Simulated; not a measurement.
# How long does r²SCAN take for C2H9BO2?

C2H9BO2 (SMILES CCBO.O) has 14 atoms, and is taken here as neutral and with spin multiplicity 1. A run at the r²SCAN-D4/def2-SVP level (115 basis functions) took 0.94 s, on 2 threads of an Intel Xeon 6975P-C (Granite Rapids). Every run below took under ten seconds.

Neighbour distances include: B–O 1.33 Å, C–C 1.53 Å, B–C 1.59 Å, O–H 0.96 to 0.97 Å. No bond of normal length joins C2H7BO and H2O, which come within 1.90 Å. Single points, computed with an electronic-structure code. Each one ran with 2 threads of an Intel Xeon 6975P-C (Granite Rapids).

| Method | Basis | Energy (hartree) | HOMO–LUMO gap (eV) | Wall time | Notes |
| --- | --- | --- | --- | --- | --- |
| r²SCAN-D4 | def2-SVP (115 functions) | −256.62814 | 5.60 | 0.94 s | no search from other starts |
| HF | STO-3G (34 functions) | −252.12750 | – | 0.12 s |  |

No ratio is drawn from the two times, since the runs differ in settings.

The r²SCAN-D4/def2-SVP run was launched with `dft run input.yaml --threads 2 --pin off --max-ram 5220MiB --events-out events.jsonl --progress --plain --runs-dir runs`.

Times are wall-clock times, each measured once on a host shared with other jobs, which makes it rough. The program was a development build of December 2026, and later builds may differ in speed. Unless noted, its times include a search for a lower state from other starts. Results belong to these settings; their convergence is not shown here.
